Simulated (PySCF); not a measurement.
# C5H6FN: results and run times by method

C5H6FN (SMILES CC(F)C=CC#N) has 13 atoms, and is taken here as neutral and with spin multiplicity 1. An NMR calculation at the WP04/pcSseg-1 level (149 basis functions) took 32 s in PySCF, on 1 thread of an AMD EPYC.

Neighbour distances: C–F 1.38 Å, C–N 1.16 Å, C–C 1.34 to 1.51 Å, C–H 1.09 to 1.10 Å. NMR calculations, computed with PySCF 2.14.0 (with in-house routines). Settings: pcSseg-1 (149 functions); density fitting. Each run used 1 thread of an AMD EPYC.
- BP86: 38 s; mean C shielding 79.4 ppm, mean H shielding 27.62 ppm, HOMO–LUMO gap 4.44 eV
- WP04 (continuum solvent, chloroform): 32 s; mean C shielding 70.9 ppm, mean H shielding 27.83 ppm, HOMO–LUMO gap 5.52 eV

No ratio is drawn from the two times, since the runs differ in settings.

Times are wall-clock times, each measured once on a host shared with other jobs, which makes it rough. Results belong to these settings; their convergence is not shown here.
